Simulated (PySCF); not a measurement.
# What LDA and PBE0 cost for C3H3Ca

C3H3Ca has 7 atoms, and is taken here with a charge of +1 and with spin multiplicity 1. A run at the PBE0-D3(BJ)/ma-def2-TZVP level (163 basis functions) finished in 6.7 s in PySCF, on 1 thread of an Arm Neoverse N1. Every run below took under a minute.

Neighbour distances: Ca–C 2.16 Å, C–C 1.24 to 1.45 Å, C–H 1.10 Å. Single points, computed with PySCF 2.14.0 (with in-house routines). Settings: ma-def2-TZVP (163 functions); density fitting. Each run used 1 thread of an Arm Neoverse N1.

| Method | Energy (hartree) | HOMO–LUMO gap (eV) | Wall time |
| --- | --- | --- | --- |
| LDA | −790.55201 | 2.74 | 11 s |
| M06-L | −793.45841 | 3.15 | 25 s |
| PBE0-D3(BJ) | −793.15485 | 4.12 | 6.7 s |

At the same numerical settings on the same kind of machine, PBE0-D3(BJ) took about 0.59 times as long as LDA. A ratio under one can come from fewer iterations or a quieter host. No ratio to LDA is drawn for M06-L, since the runs differ in settings.

Times are wall-clock times, each measured once on a host shared with other jobs, which makes it rough. Results belong to these settings; their convergence is not shown here.
